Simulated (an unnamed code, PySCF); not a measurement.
# How long does CCSD(T) take for Si2H7O?

Si2H7O has 10 atoms, and is taken here with a charge of +1 and with spin multiplicity 1. A run at the CCSD(T)/def2-TZVPP level (213 basis functions) needed 4.5 min in PySCF, on 2 threads of an Intel Xeon 6975P-C (Granite Rapids). Every run below took under five minutes.

Neighbour distances: Si–O 1.79 Å, Si–H 1.47 Å, O–H 0.97 Å. Single points, run with PySCF 2.14.0. Settings: def2-TZVPP (213 functions); density fitting. Each one ran with 2 threads of an Intel Xeon 6975P-C (Granite Rapids).

| Method | Energy (hartree) | Correlation energy (hartree) | HOMO–LUMO gap (eV) | Wall time | Notes |
| --- | --- | --- | --- | --- | --- |
| PBE-D4 | −657.84053 | – | 6.14 | 9.3 s |  |
| SVWN5 | −655.31595 | – | 5.91 | 5.7 s |  |
| r²SCAN-D4 | −658.14190 | – | 6.92 | 17 s |  |
| B3LYP-D4 | −658.29948 | – | 8.06 | 8.1 s |  |
| PBE0-D4 | −657.90739 | – | 8.49 | 8.1 s |  |
| ωB97M-V | −658.15356 | – | 12.58 | 41 s |  |
| PBE-QIDH | −657.72895 | – | – | 9.0 s | 11 frozen orbitals |
| MP2 | −657.15404 | −0.48701 | – | 1.7 s | 11 frozen orbitals |
| CCSD(T) | −657.21741 | −0.55038 | – | 4.5 min | 11 frozen orbitals |

On like hardware and at like settings, ωB97M-V took about 4.4 times as long as PBE-D4, PBE-QIDH about as long and CCSD(T) about 29 times. No ratio to PBE-D4 is drawn for MP2, because of a very short run. MP2 gives 88 % of the correlation energy of CCSD(T).

Neighbour distances: Si–O 1.79 Å, Si–H 1.47 Å, O–H 0.97 Å. Single points, run with the unnamed code. Settings: def2-TZVPP (213 functions). Hardware for each run: 2 threads of an Arm Neoverse V1.

| Method | Energy (hartree) | Correlation energy (hartree) | HOMO–LUMO gap (eV) | Notes |
| --- | --- | --- | --- | --- |
| PBE-D4 | −657.84007 | – | – |  |
| r²SCAN-D4 | −658.14124 | – | – |  |
| PBE0-D4 | −657.90686 | – | 8.50 |  |
| CCSD(T) | −657.21655 | −0.55007 | – | 11 frozen orbitals |

The CCSD(T) (PySCF) run was launched with `python input.py`.

Times are wall-clock times, each measured once on a shared host, where other jobs can slow it. The unnamed code was a development build of December 2026. Results belong to these settings; their convergence is not shown here.
